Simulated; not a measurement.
# The cost of calculations on CHAuFI

CHAuFI (SMILES F[CH+][Au-][I]) has 5 atoms, and is taken here as neutral and with spin multiplicity 1. A run at the CCSD(T)/def2-TZVP level (158 basis functions) needed 2.4 min, on 2 threads of an Arm Neoverse V1.

Neighbour distances: Au–I 2.57 Å, Au–C 1.92 Å, C–F 1.30 Å, C–H 1.11 Å. Single points, computed with an electronic-structure code. Settings: core potential. Each one ran with 2 threads of an Arm Neoverse V1.

| Method | Basis | Energy (hartree) | Correlation energy (hartree) | HOMO–LUMO gap (eV) | Dipole (D) | Wall time | Notes |
| --- | --- | --- | --- | --- | --- | --- | --- |
| PBE0 | def2-TZVPD (188 functions) | −571.91619 | – | 2.87 | 5.00 | 6.3 s | also forces |
| CCSD(T) | def2-TZVP (158 functions) | −570.70300 | −1.32343 | – | – | 2.4 min | 6 frozen orbitals |

No cost ratio is given, since the runs differ in settings.

The CCSD(T)/def2-TZVP run was launched with `dft run input.yaml --threads 2 --pin off --max-ram 4350MiB --events-out events.jsonl --progress --plain --runs-dir runs`.

Times are wall-clock times, each measured once on a shared host, where other jobs can slow it. The program was a development build of December 2026, and later builds may differ in speed. Unless noted, its times include a search for a lower state from other starts. Results belong to these settings; their convergence is not shown here.
